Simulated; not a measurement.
# The cost of calculations on B2H3F2

B2H3F2 has 7 atoms, and is taken here as neutral and with spin multiplicity 2. A run at the MP2/def2-TZVP level (142 basis functions) took 3.6 s, on 1 thread of an Arm Neoverse V1. Every run below took under a minute.

Neighbour distances: B–F 1.54 to 1.56 Å, B–H 1.20 Å. Single points, computed with an electronic-structure code. Settings: def2-TZVP (142 functions); unrestricted. Each one ran with 1 thread of an Arm Neoverse V1.
- PBE: 4.5 s; energy −250.98960 hartree
- HF: 2.0 s; energy −250.09157 hartree
- B3LYP: 6.0 s; energy −251.28562 hartree
- ωB97M-V: 18 s; energy −251.18906 hartree
- MP2 (4 frozen orbitals): 3.6 s; energy −250.78480 hartree, correlation energy −0.69323 hartree

No ratio to PBE is drawn for B3LYP, ωB97M-V or MP2, since the runs differ in settings.

The MP2 run was launched with `dft run input.yaml --threads 1 --pin off --max-ram 3480MiB --events-out events.jsonl --progress --plain --runs-dir runs`.

Times are wall-clock times, each measured once on a shared host, where other jobs can slow it. The times of the program are those of a development build of December 2026. Unless noted, its times include a search for a lower state from other starts. The results hold for the settings shown, and need not be converged.
